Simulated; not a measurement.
How long does CCSD take for BSiH2SCl?

BSiH2SCl has 6 atoms, and is taken here with a charge of −1 and with spin multiplicity 2. A run at the CCSD/def2-mTZVPP level (110 basis functions) needed 48 s, on 2 threads of an Arm Neoverse V1. Every run below took under a minute.

Neighbour distances include: Si–S 2.18 Å, B–Cl 1.72 Å, B–S 1.77 Å, B–Si 1.93 Å. Single points, computed with an electronic-structure code. Settings: unrestricted. Each run used 2 threads of an Arm Neoverse V1.

Method  Basis                        Energy (hartree)  Correlation energy (hartree)  Wall time  Notes
wPBEh   pcseg-2 (160 functions)      −1173.66283       –                             12 s       also forces
CCSD    def2-mTZVPP (110 functions)  −1172.38890       −0.53363                      48 s       16 frozen orbitals; no search from other starts

No cost ratio is given, since the runs differ in settings.

The CCSD/def2-mTZVPP run was launched with:
    dft run in.yaml --threads 2 --pin off --events-out ev --progress --plain --max-ram 4352MiB

Times are wall-clock times, each measured once on a host shared with other jobs, which makes it rough. The program was a development build of December 2026, and later builds may differ in speed. Unless noted, its times include a search for a lower state from other starts. Results belong to these settings; their convergence is not shown here.
